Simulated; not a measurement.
CH3BSeZn at 2 levels of theory: results, times and hardware

CH3BSeZn has 7 atoms, and is taken here as neutral and with spin multiplicity 1. A run at the r²SCAN-D4/def2-SVP level (106 basis functions) finished in 3.3 s, on 2 threads of an Intel Xeon at 2.5 GHz (Skylake/Cascade Lake).

Neighbour distances include: Zn–Se 2.87 Å, C–Se 2.00 Å, B–Se 1.86 Å, B–C 1.52 Å. Single points, computed with an electronic-structure code. Each run used 2 threads of an Intel Xeon at 2.5 GHz (Skylake/Cascade Lake).

Method     Basis                     Energy (hartree)  HOMO–LUMO gap (eV)  Wall time  Notes
r²SCAN-D4  def2-SVP (106 functions)  −4245.01411       2.91                3.3 s      no search from other starts
HF         STO-3G (49 functions)     −4194.23132       –                   7.2 s

No ratio is drawn from the two times, since the runs differ in settings.

The r²SCAN-D4/def2-SVP run was launched with:
    dft run input.yaml --threads 2 --pin off --max-ram 4350MiB --events-out events.jsonl --progress --plain --runs-dir runs

Times are wall-clock times, each measured once on a host shared with other jobs, which makes it rough. The program was a development build of December 2026, and later builds may differ in speed. Unless noted, its times include a search for a lower state from other starts. The results hold for the settings shown, and need not be converged.
